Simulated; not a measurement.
# What r²SCAN and CCSD(T) cost for C3H10NPSi

C3H10NPSi (SMILES C=CC[SiH](N)P) has 16 atoms, and is taken here as neutral and with spin multiplicity 1. A run at the CCSD(T)/def2-SVP level (142 basis functions) needed 15 s, on 4 threads of an Arm Neoverse V2.

Neighbour distances include: Si–P 2.27 Å, Si–N 1.73 Å, Si–C 1.90 Å, C–C 1.34 to 1.49 Å. Single points, run with an electronic-structure code. Each one ran with 4 threads of an Arm Neoverse V2.

| Method | Basis | Energy (hartree) | Correlation energy (hartree) | Wall time | Notes |
| --- | --- | --- | --- | --- | --- |
| MP2 | def2-TZVPP (348 functions) | −804.65302 | −0.99679 | 6.9 s | 14 frozen orbitals |
| CCSD(T) | def2-SVP (142 functions) | −804.14401 | −0.90950 | 15 s | 14 frozen orbitals |

No cost ratio is given, since the runs differ in settings.

Another geometry was used too. Neighbour distances include: Si–P 2.25 Å, Si–N 1.72 Å, Si–C 1.92 Å, C–C 1.32 to 1.48 Å. Single point, run with an electronic-structure code. Settings: def2-SVP (142 functions); no search from other starts. r²SCAN-D4 took 1.5 s on 4 threads of an Arm Neoverse V2. Result: energy −805.45797 hartree.

The CCSD(T)/def2-SVP run was launched with `dft run input.yaml --threads 4 --pin off --max-ram 7830MiB --events-out events.jsonl --progress --plain --runs-dir runs`.

Each time is the wall time of a single run on a host shared with other jobs, which makes it rough. The program was a development build of December 2026, and later builds may differ in speed. Unless noted, its times include a search for a lower state from other starts. The results hold for the settings shown, and need not be converged.
